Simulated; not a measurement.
# CH3AlOS: results and run times by method

CH3AlOS has 7 atoms, and is taken here as neutral and with spin multiplicity 1. A run at the CCSD(T)/def2-TZVPP level (188 basis functions) needed 49 s, on 2 threads of an Arm Neoverse V2. Every run below took under a minute.

Neighbour distances include: Al–S 2.72 Å, S–O 1.56 Å, C–S 1.71 Å, Al–O 1.94 Å. Single points, computed with an electronic-structure code. Settings: def2-TZVPP (188 functions). Each run used 2 threads of an Arm Neoverse V2.
- PBE-D4: 2.3 s; energy −755.35230 hartree
- r²SCAN-D4: 4.9 s; energy −755.66305 hartree
- B3LYP-D4: 2.9 s; energy −755.82858 hartree
- PBE0-D4: 3.3 s; energy −755.40356 hartree, HOMO–LUMO gap 4.29 eV
- ωB97M-V: 11 s; energy −755.70365 hartree
- CCSD(T) (12 frozen orbitals): 49 s; energy −754.65147 hartree, correlation energy −0.71626 hartree

At the same numerical settings on the same kind of machine, r²SCAN-D4 took about 2.1 times as long as PBE-D4, ωB97M-V about 4.6 times and CCSD(T) about 21 times.

The CCSD(T) run was launched with `dft run in.yaml --threads 2 --pin off --events-out ev --progress --plain --max-ram 4352MiB`.

Times are wall-clock times, each measured once on a host shared with other jobs, which makes it rough. The times of the program are those of a development build of December 2026. Unless noted, its times include a search for a lower state from other starts. Results belong to these settings; their convergence is not shown here.
